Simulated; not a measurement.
# Timings for RbSnAs: PBEsol and r²SCAN

The system is a crystal of composition RbSnAs. A relaxation of cell and atoms at the r²SCAN+rVV10 level (6 atoms, 6×6×6 k mesh) needed 2.3 min, on 2 threads of an AMD EPYC 7R13 (Zen 3). Every run below took under five minutes.

Starting cell: 6 atoms, space group R-3m, edges of 14.476 Å, angles of 16.5°, 35.76 Å³ per atom. Relaxation of cell and atoms, computed with an electronic-structure code. Settings: plane waves to 500 eV with PAW; a 6×6×6 k mesh; no spin polarisation. r²SCAN+rVV10 took 2.3 min on 2 threads of an AMD EPYC 7R13 (Zen 3). Result: relaxed volume 36.16 Å³/atom, no gap.

Starting cell: 12 atoms, space group P1, edges of 14.363, 28.752 and 14.425 Å, angles of 16.6°, 16.6° and 16.5°, 35.26 Å³ per atom. Relaxation of cell and atoms, computed with an electronic-structure code. Settings: plane waves to 420 eV with PAW; a 6×4×6 k mesh; no spin polarisation. PBEsol took 50 s on one NVIDIA H100 GPU and 2 threads of an AMD EPYC 7R13 (Zen 3). Result: relaxed volume 35.93 Å³/atom, no gap.

The r²SCAN+rVV10 run was launched with `dft run input.yaml --threads 2 --pin off --max-ram 20275MiB --backend cpu --events-out ev --progress --plain --runs-dir out`.

Each time is the wall time of a single run on a shared host, where other jobs can slow it. Other jobs may have used the GPU too. The times of the program are those of a development build of December 2026. The results hold for the settings shown, and need not be converged.
